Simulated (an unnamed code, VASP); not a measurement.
# What PBE and HSE06 cost for InSn6O16

The system is a supercell of composition InSn6O16 with a charge of −4 per cell. A run at the HSE06 level (23 atoms, 1×1×1 shifted k mesh) needed 53 s in the unnamed code, on 8 threads of an Intel Xeon Platinum 8488C (Sapphire Rapids).

Cell: 23 atoms, edges of 6.827, 6.827 and 6.476 Å, angles of 90°, 13.12 Å³ per atom. Single points with forces, run with the unnamed code. Settings: spin-polarised; total moment held. Each one ran with 8 threads of an Intel Xeon Platinum 8488C (Sapphire Rapids).

| Method | Basis | k mesh | Gap (eV) | Largest force (eV/Å) | Net moment (μB) | Wall time |
| --- | --- | --- | --- | --- | --- | --- |
| LDA | PAW (an earlier set), 420 eV | 1×1×1 shifted | 0.05 | 0.553 | 1.00 | 2.7 s |
| PBE | PAW (an earlier set), 420 eV | 2×2×2 shifted | 0.26 | 0.056 | 1.00 | 7.0 s |
| r²SCAN | PAW (an earlier set), 500 eV | 1×1×1 shifted | 0.37 | 0.518 | 1.00 | 5.8 s |
| HSE06 | PAW (an earlier set), 420 eV | 1×1×1 shifted | 0.91 | 1.049 | 1.00 | 53 s |

No ratio to PBE is drawn for r²SCAN or HSE06, since the runs differ in settings. The gap is 0.86 eV wider with HSE06 than with LDA. At one k point in this cell, the results of HSE06 may be off.

Cell: 23 atoms, edges of 6.827, 6.827 and 6.476 Å, angles of 90°, 13.12 Å³ per atom. Its atoms' positions may differ from those above. Single point with forces, stress and populations, computed with VASP 6.6.1. Settings: plane waves to 580 eV with PAW (In_d, O, Sn_d); a 1×1×1 k mesh; spin-polarised; total moment held; r²SCANh (PRECFOCK = Fast). Result: largest force 0.621 eV/Å, net moment 1.00 μB.

The forces show that the atoms are well away from equilibrium.

The HSE06 run was launched with `dft run input.yaml --threads 8 --pin off --max-ram 19783MiB --backend cpu --events-out ev --progress --plain --runs-dir out`.

Times are wall-clock times, each measured once on a shared host, where other jobs can slow it. The unnamed code was a development build of December 2026, and later builds may differ in speed. With spin, its times can include a search for a lower state. Gaps lie between the cell's highest filled and lowest empty level on the k mesh. The 1×1×1 mesh is coarse, and a denser one would cost more. Results belong to these settings; their convergence is not shown here.
